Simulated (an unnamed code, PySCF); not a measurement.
# C6H6NP: results and run times by method

C6H6NP (SMILES C=Cc1cpccn1) has 14 atoms, and is taken here as neutral and with spin multiplicity 1. A run at the CCSD(T)/def2-SVP level (146 basis functions) needed 30 s in the unnamed code, on 4 threads of an Arm Neoverse V1.

Neighbour distances: C–P 1.74 Å, C–N 1.33 to 1.35 Å, C–C 1.34 to 1.47 Å, C–H 1.09 to 1.10 Å. Single points, run with the unnamed code. Each run used 4 threads of an Arm Neoverse V1.

| Method | Basis | Energy (hartree) | Correlation energy (hartree) | Wall time | Notes |
| --- | --- | --- | --- | --- | --- |
| MP2 | def2-TZVPP (343 functions) | −627.24652 | −1.28779 | 12 s | 12 frozen orbitals |
| CCSD(T) | def2-SVP (146 functions) | −626.68122 | −1.15571 | 30 s | 12 frozen orbitals |

No cost ratio is given, since the runs differ in settings.

Another geometry was used too. Neighbour distances: C–P 1.73 Å, C–N 1.32 to 1.33 Å, C–C 1.33 to 1.46 Å, C–H 1.08 to 1.09 Å. NMR calculation with field gradients, computed with PySCF 2.14.0 (with in-house routines). Settings: pcSseg-1 (173 functions); density fitting; PBE0. Result: mean C shielding 36.1 ppm, mean H shielding 23.83 ppm, HOMO–LUMO gap 5.00 eV.

Neighbour distances: C–P 1.73 Å, C–N 1.32 to 1.33 Å, C–C 1.33 to 1.46 Å, C–H 1.08 to 1.09 Å. Single point, computed with the unnamed code. Settings: def2-SVP (146 functions); no search from other starts. r²SCAN-D4 took 2.2 s on 4 threads of an Arm Neoverse V1. Result: energy −627.80672 hartree.

The CCSD(T)/def2-SVP run was launched with `dft run input.yaml --threads 4 --pin off --max-ram 7830MiB --events-out events.jsonl --progress --plain --runs-dir runs`.

Each time is the wall time of a single run on a host shared with other jobs, which makes it rough. The times of the unnamed code are those of a development build of December 2026. Unless noted, its times include a search for a lower state from other starts. The results hold for the settings shown, and need not be converged.
